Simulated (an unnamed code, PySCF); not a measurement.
# Timings for C3H5N: BLYP, CCSD(T) and more

C3H5N (SMILES C1=NCC1) has 9 atoms, and is taken here as neutral and with spin multiplicity 1. A run at the CCSD(T)/def2-TZVPP level (194 basis functions) finished in 42 s in the unnamed code, on 2 threads of an Arm Neoverse V2.

Neighbour distances: C–N 1.28 to 1.48 Å, C–C 1.50 to 1.55 Å, C–H 1.09 Å. Single points, computed with the unnamed code. Each run used 2 threads of an Arm Neoverse V2.

| Method | Basis | Energy (hartree) | Correlation energy (hartree) | HOMO–LUMO gap (eV) | Dipole (D) | Wall time | Notes |
| --- | --- | --- | --- | --- | --- | --- | --- |
| BLYP-D4 | def2-TZVPP (194 functions) | −172.02080 | – | 4.72 | – | 1.6 s |  |
| revPBE-D4 | def2-TZVPP (194 functions) | −172.05532 | – | 4.73 | – | 1.6 s |  |
| B97M-V | def2-TZVPP (194 functions) | −172.07579 | – | 5.48 | – | 7.5 s |  |
| r²SCAN-D4 | def2-TZVPP (194 functions) | −171.97711 | – | 5.21 | 2.37 | 3.8 s | also forces |
| CAM-B3LYP-D4 | def2-TZVPP (194 functions) | −171.99278 | – | 10.04 | – | 2.4 s |  |
| HSE06-D4 | def2-TZVPP (194 functions) | −171.86954 | – | 6.56 | – | 2.3 s |  |
| PBE0-D4 | def2-TZVPP (194 functions) | −171.87966 | – | 7.36 | – | 2.1 s |  |
| PBE-QIDH | def2-TZVPP (194 functions) | −171.84682 | – | – | – | 3.6 s | 4 frozen orbitals |
| MP2 | def2-QZVPP (378 functions) | −171.70873 | −0.73564 | – | – | 17 s | 4 frozen orbitals |
| RPA@PBE | def2-TZVPP (194 functions) | −172.04765 | −1.12080 | – | – | 3.9 s | 4 frozen orbitals |
| CCSD(T) | def2-TZVPP (194 functions) | −171.71670 | −0.75140 | – | – | 42 s | 4 frozen orbitals |

At the same numerical settings on the same kind of machine, PBE-QIDH/def2-TZVPP took about 2.2 times as long as BLYP-D4/def2-TZVPP, RPA@PBE/def2-TZVPP about 2.3 times and CCSD(T)/def2-TZVPP about 25 times. No ratio to BLYP-D4/def2-TZVPP is drawn for r²SCAN-D4/def2-TZVPP or MP2/def2-QZVPP, since the runs differ in settings.

Neighbour distances: C–N 1.28 to 1.48 Å, C–C 1.50 to 1.55 Å, C–H 1.09 Å. NMR calculations, run with PySCF 2.14.0 (with in-house routines). Settings: pcSseg-2 (214 functions); density fitting. Each one ran with 1 thread of an Arm Neoverse N1.

| Method | Mean C shielding (ppm) | Mean H shielding (ppm) | HOMO–LUMO gap (eV) |
| --- | --- | --- | --- |
| KT3 | 88.6 | 27.02 | 4.92 |
| B97-2 | 87.9 | 27.12 | 6.98 |

The CCSD(T)/def2-TZVPP run was launched with `dft run in.yaml --threads 2 --pin off --events-out ev --progress --plain --max-ram 4352MiB`.

Times are wall-clock times, each measured once on a shared host, where other jobs can slow it. The times of the unnamed code are those of a development build of December 2026. Unless noted, its times include a search for a lower state from other starts. Results belong to these settings; their convergence is not shown here.
